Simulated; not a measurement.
How long does CCSD(T) take for C3HZn?

C3HZn (SMILES [CH]C#[C][Zn]) has 5 atoms, and is taken here as neutral and with spin multiplicity 2. A run at the CCSD(T)/def2-SVP level (78 basis functions) finished in 33 s, on 1 thread of an Arm Neoverse V2. Every run below took under five minutes.

Neighbour distances: Zn–C 1.99 Å, C–C 1.26 to 1.32 Å, C–H 1.07 Å. Single points, run with an electronic-structure code. Settings: unrestricted. Each one ran with 1 thread of an Arm Neoverse V2.

Method   Basis                       Energy (hartree)  Correlation energy (hartree)  Dipole (D)  Wall time  Notes
PBE0     def2-TZVPD (171 functions)  −1893.76054       –                             1.22        80 s       also forces
MP2      def2-TZVPP (171 functions)  −1893.05927       −1.17677                      –           60 s       8 frozen orbitals
CCSD(T)  def2-SVP (78 functions)     −1892.19561       −0.68964                      –           33 s       8 frozen orbitals

No ratio to PBE0/def2-TZVPD is drawn for MP2/def2-TZVPP or CCSD(T)/def2-SVP, since the runs differ in settings. ⟨S²⟩ of the unrestricted determinant reaches 2.06, against 0.75 for a pure spin state.

Another geometry was used too. Neighbour distances: Zn–C 1.96 Å, C–C 1.24 to 1.33 Å, C–H 1.05 Å. Single point, run with an electronic-structure code. Settings: def2-SVP (78 functions); unrestricted; no search from other starts. r²SCAN-D4 took 4.8 s on 1 thread of an Arm Neoverse V2. Result: energy −1893.67921 hartree.

⟨S²⟩ of the unrestricted determinant reaches 1.38, against 0.75 for a pure spin state.

The CCSD(T)/def2-SVP run was launched with:
    dft run input.yaml --threads 1 --pin off --max-ram 2610MiB --events-out events.jsonl --progress --plain --runs-dir runs

Each time is the wall time of a single run on a shared host, where other jobs can slow it. The program was a development build of December 2026, and later builds may differ in speed. Unless noted, its times include a search for a lower state from other starts. Results belong to these settings; their convergence is not shown here.
